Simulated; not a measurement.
# CH4BF2In at 2 levels of theory: results, times and hardware

CH4BF2In has 9 atoms, and is taken here as neutral and with spin multiplicity 1. A run at the r²SCAN-D4/def2-SVP level (102 basis functions) took 3.6 s, on 2 threads of an Intel Xeon at 2.5 GHz (Skylake/Cascade Lake). Every run below took under ten seconds.

Neighbour distances include: In–C 2.23 Å, In–B 2.34 Å, C–F 1.41 Å, B–F 1.23 Å. Single points, run with an electronic-structure code. Hardware for each run: 2 threads of an Intel Xeon at 2.5 GHz (Skylake/Cascade Lake).
- r²SCAN-D4 (def2-SVP, 102 functions; no search from other starts; core potential): 3.6 s; energy −454.83132 hartree
- HF (STO-3G, 51 functions): 1.1 s; energy −5943.01147 hartree

No cost ratio is given, since the runs differ in settings.

The r²SCAN-D4/def2-SVP run was launched with `dft run input.yaml --threads 2 --pin off --max-ram 4350MiB --events-out events.jsonl --progress --plain --runs-dir runs`.

Times are wall-clock times, each measured once on a shared host, where other jobs can slow it. The times of the program are those of a development build of December 2026. Unless noted, its times include a search for a lower state from other starts. The results hold for the settings shown, and need not be converged.
